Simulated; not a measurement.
# The cost of calculations on CH4Ga2

CH4Ga2 (SMILES [CH2-][Ga+][GaH2]) has 7 atoms, and is taken here as neutral and with spin multiplicity 1. A run at the r²SCAN-D4/def2-SVP level (98 basis functions) finished in 0.99 s, on 2 threads of an Intel Xeon 6975P-C (Granite Rapids). Every run below took under ten seconds.

Neighbour distances: Ga–Ga 2.75 Å, Ga–C 1.97 Å, Ga–H 1.71 Å, C–H 1.11 Å. Single points, run with an electronic-structure code. Hardware for each run: 2 threads of an Intel Xeon 6975P-C (Granite Rapids).

| Method | Basis | Energy (hartree) | HOMO–LUMO gap (eV) | Wall time | Notes |
| --- | --- | --- | --- | --- | --- |
| r²SCAN-D4 | def2-SVP (98 functions) | −3889.53462 | 1.75 | 0.99 s | no search from other starts |
| HF | STO-3G (45 functions) | −3841.26963 | – | 1.8 s |  |

No cost ratio is given, since the runs differ in settings.

The r²SCAN-D4/def2-SVP run was launched with `dft run input.yaml --threads 2 --pin off --max-ram 4350MiB --events-out events.jsonl --progress --plain --runs-dir runs`.

Times are wall-clock times, each measured once on a shared host, where other jobs can slow it. The times of the program are those of a development build of December 2026. Unless noted, its times include a search for a lower state from other starts. Results belong to these settings; their convergence is not shown here.
